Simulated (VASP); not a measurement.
# Timings for ZrGaO4: LDA and r²SCAN

The system is a crystal of composition ZrGaO4. A run at the r²SCAN level (12 atoms, 8×8×8 k mesh) took 34 min in VASP, with 1 MPI rank on an Intel Xeon.

Cell: 12 atoms, space group I4_1/amd, edges of 5.599 Å, angles of 107°, 107° and 114.6°, 11.19 Å³ per atom. Single point with forces, stress and fields on a grid, computed with VASP 6.6.1. Settings: plane waves to 600 eV with PAW (Ga_d, O, Zr_sv); an 8×8×8 k mesh; no spin polarisation. LDA took 12 min with 1 MPI rank on an Intel Xeon. Result: no gap, pressure 23.2 GPa, largest force 6.611 eV/Å.

The forces show that the atoms are well away from equilibrium.

Another cell: 12 atoms, space group I4_1/amd, edges of 5.449 Å, angles of 107°, 107° and 114.6°, 10.31 Å³ per atom. Single point with forces, stress and fields on a grid, computed with VASP 6.6.1. Settings: plane waves to 660 eV with PAW (Ga_d, O, Zr_sv); an 8×8×8 k mesh; no spin polarisation. r²SCAN took 34 min with 1 MPI rank on an Intel Xeon. Result: no gap, pressure 59.1 GPa, largest force 8.419 eV/Å.

The forces show that the atoms are well away from equilibrium. The time of r²SCAN includes a first step with PBE, which took 11 min.

Each step of the r²SCAN run was launched with `mpirun -np 1 vasp_std > vasp.out`.

Each time is the wall time of a single run on a host shared with other jobs, which makes it rough. Results belong to these settings; their convergence is not shown here.
